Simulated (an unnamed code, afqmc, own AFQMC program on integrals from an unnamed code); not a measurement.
# CHB: results and run times by method

CHB has 3 atoms, and is taken here as neutral and with spin multiplicity 1. A run at the full CI/6-31G level (20 basis functions) took 24 s in the unnamed code, on 1 thread of an AMD EPYC 7B13 (Zen 3).

Neighbour distances: B–C 1.38 Å, C–H 1.08 Å. The geometry need not be a minimum. Single points, run with the unnamed code.

| Method | Basis | Energy (hartree) | Correlation energy (hartree) | Wall time | Hardware | Notes |
| --- | --- | --- | --- | --- | --- | --- |
| BLYP | 6-31G (20 functions) | −63.28219 | – | 2.6 s | 1 thread, AMD EPYC 7B13 (Zen 3) | unrestricted |
| PBE | 6-31G (20 functions) | −63.20914 | – | 3.5 s | 1 thread, AMD EPYC 7B13 (Zen 3) | unrestricted |
| B97M-V | 6-31G (20 functions) | −63.31306 | – | 9.0 s | 1 thread, AMD EPYC 7B13 (Zen 3) | unrestricted |
| r²SCAN | 6-31G (20 functions) | −63.26643 | – | 3.3 s | 1 thread, AMD EPYC 7B13 (Zen 3) | unrestricted |
| HF | 6-31G (20 functions) | −62.92520 | – | 1.4 s | 1 thread, AMD EPYC 7B13 (Zen 3) | unrestricted |
| B3LYP | 6-31G (20 functions) | −63.30869 | – | 2.3 s | 1 thread, AMD EPYC 7B13 (Zen 3) | unrestricted |
| PBE0 | 6-31G (20 functions) | −63.21714 | – | 1.1 s | 1 thread, AMD EPYC 7B13 (Zen 3) | unrestricted |
| ωB97M-V | 6-31G (20 functions) | −63.26655 | – | 5.5 s | 1 thread, AMD EPYC 7B13 (Zen 3) | unrestricted |
| B2PLYP | 6-31G (20 functions) | −63.21018 | – | 1.7 s | 1 thread, AMD EPYC 7B13 (Zen 3) | 2 frozen orbitals; unrestricted |
| MP2 | def2-mTZVP (41 functions) | −63.09892 | −0.13846 | 1.3 s | 1 thread, Arm Neoverse V1 | 2 frozen orbitals; unrestricted |
| RPA@PBE | 6-31G (20 functions) | −63.10984 | −0.21624 | 4.8 s | 1 thread, AMD EPYC 7B13 (Zen 3) | 2 frozen orbitals; unrestricted |
| FIC-NEVPT4(SD)(8,7) | 6-31G (20 functions) | −63.04136 | – | 2.8 s | 1 thread, Intel Xeon at 2.3 GHz | frozen core |
| CCSD(T) | 6-31G (20 functions) | −63.04593 | −0.12073 | 1.8 s | 1 thread, AMD EPYC 7B13 (Zen 3) | 2 frozen orbitals; unrestricted |
| CCSDT | 6-31G (20 functions) | −63.04987 | −0.12466 | 4.5 s | 1 thread, Arm Neoverse V1 | no frozen orbitals; unrestricted |
| CCSDT(Q) | 6-31G (20 functions) | −63.04798 | −0.12278 | 4.7 s | 1 thread, AMD EPYC 7B13 (Zen 3) | 2 frozen orbitals; unrestricted |
| CCSDTQ | 6-31G (20 functions) | −63.04888 | −0.12367 | 80 s | 1 thread, AMD EPYC 7B13 (Zen 3) | 2 frozen orbitals; unrestricted |
| full CI | 6-31G (20 functions) | −63.04641 | – | 24 s | 1 thread, AMD EPYC 7B13 (Zen 3) | 2 frozen orbitals |
| full CI | 6-31G (20 functions) | −63.04641 | – | 8.5 s | 1 × NVIDIA H100 + 1 thread, AMD EPYC 7R13 (Zen 3) | 2 frozen orbitals |

No ratio to PBE/6-31G is drawn for the higher levels, because of different hardware or settings or searches for a lower state. ⟨S²⟩ of the unrestricted determinant reaches 1.32, against 0.00 for a pure spin state. CCSDTQ/6-31G lies 2.95 millihartree below CCSD(T)/6-31G. The T1 diagnostic reaches 0.072, so coupled cluster is less dependable here than usual.

The geometry is the same as above. Single points, run with afqmc (an in-house AFQMC program). Settings: 6-31G (20 functions); unrestricted; 8 correlated electrons; integrals made beforehand.

| Method | Energy (hartree) | Hardware | Notes |
| --- | --- | --- | --- |
| AFQMC/HF | −63.04486 | 1 thread, Intel Xeon Platinum 8375C (Ice Lake) | phaseless, with the HF trial state; statistical error 0.98 millihartree |
| AFQMC/HF | −63.04619 | 1 × NVIDIA H100 + 2 threads, AMD EPYC 7R13 (Zen 3) | phaseless, with the HF trial state; statistical error 0.84 millihartree |

The full CI/6-31G (CPU) run was launched with `dft run in.yaml --threads 1 --pin off --events-out ev --progress --plain --max-ram 2393MiB`.

Each time is the wall time of a single run on a shared host, where other jobs can slow it. Other jobs may have used the GPU too. The times of the unnamed code are those of a development build of December 2026. Unless noted, its times include a search for a lower state from other starts. The results hold for the settings shown, and need not be converged.
